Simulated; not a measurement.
# The cost of calculations on Cu2H3

Cu2H3 has 5 atoms, and is taken here as neutral and with spin multiplicity 2. A run at the CCSD(T)/def2-TZVPP level (170 basis functions) finished in 29 s, on 4 threads of an Arm Neoverse V2, building on an earlier run. Every run below took under a minute.

Neighbour distances: Cu–Cu 2.36 Å, Cu–H 1.51 to 1.65 Å. Single points, computed with an electronic-structure code. Settings: unrestricted; no search from other starts. Each one ran with 4 threads of an Arm Neoverse V2.

| Method | Basis | Energy (hartree) | Correlation energy (hartree) | Dipole (D) | Wall time | Notes |
| --- | --- | --- | --- | --- | --- | --- |
| BLYP-D4 | def2-TZVP (108 functions) | −3282.99837 | – | – | 1.3 s | started from an earlier run |
| PBE-D4 | def2-TZVP (108 functions) | −3282.31155 | – | – | 1.2 s | started from an earlier run |
| B97M-V | def2-TZVP (108 functions) | −3282.12369 | – | – | 4.7 s | started from an earlier run |
| r²SCAN-D4 | def2-TZVP (108 functions) | −3282.77368 | – | 1.85 | 3.1 s | started from an earlier run; also forces |
| HF | 6-31G (60 functions) | −3278.94388 | – | – | 0.65 s |  |
| CAM-B3LYP-D4 | def2-TZVP (108 functions) | −3282.98642 | – | – | 2.0 s | started from an earlier run |
| HSE06-D4 | def2-TZVP (108 functions) | −3282.28168 | – | – | 1.8 s | started from an earlier run |
| ωB97M-V | def2-TZVP (108 functions) | −3282.57547 | – | – | 6.0 s | started from an earlier run |
| MP2 | def2-TZVP (108 functions) | −3280.37026 | −0.83484 | – | 1.9 s | 18 frozen orbitals; started from an earlier run |
| RPA@PBE | def2-TZVP (108 functions) | −3280.59993 | −1.20816 | – | 1.7 s | 18 frozen orbitals; started from an earlier run |
| CCSD(T) | def2-TZVPD (123 functions) | −3280.35221 | −0.81518 | – | 30 s | 18 frozen orbitals; started from an earlier run |
| CCSD(T) | def2-TZVPP (170 functions) | −3280.51004 | −0.98258 | – | 29 s | 18 frozen orbitals; started from an earlier run |

No ratio to PBE-D4/def2-TZVP is drawn for the higher levels, because of different settings or a start from an earlier run. ⟨S²⟩ of the unrestricted determinant reaches 1.24, against 0.75 for a pure spin state. The T1 diagnostic reaches 0.093, so coupled cluster is less dependable here than usual.

The CCSD(T)/def2-TZVPP run was launched with `dft run in.yaml --threads 4 --pin off --events-out ev --progress --plain --max-ram 3916MiB`.

Times are wall-clock times, each measured once on a shared host, where other jobs can slow it. The times of the program are those of a development build of December 2026. Results belong to these settings; their convergence is not shown here.
